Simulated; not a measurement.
# What PBE and PBE0 cost for TaNH3OCl2F

TaNH3OCl2F has 9 atoms, and is taken here as neutral and with spin multiplicity 1. A geometry optimisation at the PBE0-D4/def2-SVP level (125 basis functions) took 51 s, on 2 threads of an Intel Xeon 6975P-C (Granite Rapids). Every run below took under five minutes.

Neighbour distances at the start include: Ta–Cl 2.47 Å, Ta–F 1.93 Å, Ta–O 2.02 Å, Ta–N 2.16 Å. Geometry optimisation, computed with an electronic-structure code. Settings: def2-SVP (125 functions); core potential. PBE0-D4 took 51 s on 2 threads of an Intel Xeon 6975P-C (Granite Rapids). Result: energy −1208.31874 hartree, dipole 3.68 D.

Neighbour distances at the start include: Ta–Cl 2.47 Å, Ta–F 1.93 Å, Ta–O 2.02 Å, Ta–N 2.16 Å. Geometry optimisation, computed with an electronic-structure code. Settings: def2-SVP (125 functions); core potential. PBE took 82 s on 2 threads of an Arm Neoverse V1. Result: energy −1208.29294 hartree, dipole 3.47 D.

The PBE0-D4 run was launched with `dft run input.yaml --threads 2 --pin off --max-ram 3072MiB --backend cpu --events-out ev --progress --plain --runs-dir out`.

Each time is the wall time of a single run on a host shared with other jobs, which makes it rough. The times of the program are those of a development build of December 2026. Unless noted, its times include a search for a lower state from other starts. The results hold for the settings shown, and need not be converged.
